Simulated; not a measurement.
# BSiH3OCl: results and run times by method

BSiH3OCl has 7 atoms, and is taken here with a charge of +1 and with spin multiplicity 1. A run at the CCSD(T)/def2-TZVPP level (188 basis functions) took 53 s, on 2 threads of an Intel Xeon Platinum 8259CL (Cascade Lake). Every run below took under a minute.

Neighbour distances include: B–Cl 1.74 Å, Si–O 1.82 Å, B–Si 2.12 Å, O–H 0.97 to 1.00 Å. Single points, computed with an electronic-structure code. Settings: def2-TZVPP (188 functions). Each one ran with 2 threads of an Intel Xeon Platinum 8259CL (Cascade Lake).
- PBE-D4: 3.5 s; energy −850.89175 hartree
- r²SCAN-D4: 6.5 s; energy −851.22728 hartree
- B3LYP-D4: 5.5 s; energy −851.39449 hartree
- PBE0-D4: 4.7 s; energy −850.95821 hartree, HOMO–LUMO gap 3.36 eV
- ωB97M-V: 11 s; energy −851.27093 hartree
- CCSD(T) (12 frozen orbitals): 53 s; energy −850.21512 hartree, correlation energy −0.68927 hartree

On like hardware and at like settings, r²SCAN-D4 took about 1.9 times as long as PBE-D4, ωB97M-V about 3.0 times and CCSD(T) about 15 times.

The CCSD(T) run was launched with `dft run in.yaml --threads 2 --pin off --events-out ev --progress --plain --max-ram 4352MiB`.

Times are wall-clock times, each measured once on a shared host, where other jobs can slow it. The times of the program are those of a development build of December 2026. Unless noted, its times include a search for a lower state from other starts. Results belong to these settings; their convergence is not shown here.
